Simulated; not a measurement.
# TiAl14O24: results and run times by method

The system is a supercell of composition TiAl14O24 with a charge of −1 per cell. A run at the r²SCAN level (39 atoms, 1×1×1 shifted k mesh) took 14 s, on 8 threads of an Arm Neoverse V1. Every run below took under a minute.

Cell: 39 atoms, edges of 5.181, 10.361 and 10.361 Å, angles of 55.3°, 8.98 Å³ per atom. Single points with forces, run with an electronic-structure code. Settings: a 1×1×1 shifted k mesh; spin-polarised; total moment held. Hardware for each run: 8 threads of an Arm Neoverse V1.
- LDA (plane waves to 420 eV with PAW (an earlier set)): 6.9 s; gap 0.19 eV, net moment 1.00 μB
- PBE (plane waves to 550 eV with PAW (an earlier set)): 10 s; gap 0.21 eV, largest force 0.008 eV/Å, net moment 1.00 μB
- r²SCAN (plane waves to 500 eV with PAW (an earlier set)): 14 s; gap 0.28 eV, largest force 0.226 eV/Å, net moment 1.00 μB

No ratio to PBE is drawn for r²SCAN, since the runs differ in settings.

The r²SCAN run was launched with `dft run input.yaml --threads 8 --pin off --max-ram 18841MiB --backend cpu --events-out ev --progress --plain --runs-dir out`.

Each time is the wall time of a single run on a host shared with other jobs, which makes it rough. The program was a development build of December 2026, and later builds may differ in speed. With spin, its times can include a search for a lower state. Gaps lie between the cell's highest filled and lowest empty level on the k mesh. The 1×1×1 mesh is coarse, and a denser one would cost more. Some runs may not have reached the lowest state. Results belong to these settings; their convergence is not shown here.
